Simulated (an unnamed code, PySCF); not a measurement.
# C4H6F4O: results and run times by method

C4H6F4O (SMILES OCC(F)CC(F)(F)F) has 15 atoms, and is taken here as neutral and with spin multiplicity 1. A run at the CCSD(T)/def2-SVP level (156 basis functions) finished in 91 s in the unnamed code, on 4 threads of an Arm Neoverse V1.

Neighbour distances include: C–F 1.35 to 1.41 Å, C–O 1.41 Å, C–C 1.51 to 1.53 Å, O–H 0.98 Å. Single points, run with the unnamed code. Each one ran with 4 threads of an Arm Neoverse V1.
- MP2 (def2-TZVPP, 363 functions; 9 frozen orbitals): 13 s; energy −629.75929 hartree, correlation energy −1.89982 hartree
- CCSD(T) (def2-SVP, 156 functions; 9 frozen orbitals): 91 s; energy −628.65088 hartree, correlation energy −1.55527 hartree

No cost ratio is given, since the runs differ in settings.

Another geometry was used too. Neighbour distances include: C–F 1.34 to 1.38 Å, C–O 1.40 Å, C–C 1.51 to 1.54 Å, O–H 0.97 Å. TDDFT calculation with polarisability and fields on a grid, computed with PySCF 2.14.0 (with in-house routines). Settings: def2-SVPD (243 functions); density fitting; PBE0 (6 singlets and 2 triplets). Result: lowest singlet excitation 7.48 eV, HOMO–LUMO gap 8.98 eV.

Neighbour distances include: C–F 1.34 to 1.38 Å, C–O 1.40 Å, C–C 1.51 to 1.54 Å, O–H 0.97 Å. Single point, run with the unnamed code. Settings: def2-SVP (156 functions); no search from other starts. r²SCAN-D4 took 2.3 s on 4 threads of an Arm Neoverse V1. Result: energy −629.86859 hartree.

The CCSD(T)/def2-SVP run was launched with `dft run input.yaml --threads 4 --pin off --max-ram 7830MiB --events-out events.jsonl --progress --plain --runs-dir runs`.

Each time is the wall time of a single run on a host shared with other jobs, which makes it rough. The unnamed code was a development build of December 2026, and later builds may differ in speed. Unless noted, its times include a search for a lower state from other starts. The results hold for the settings shown, and need not be converged.
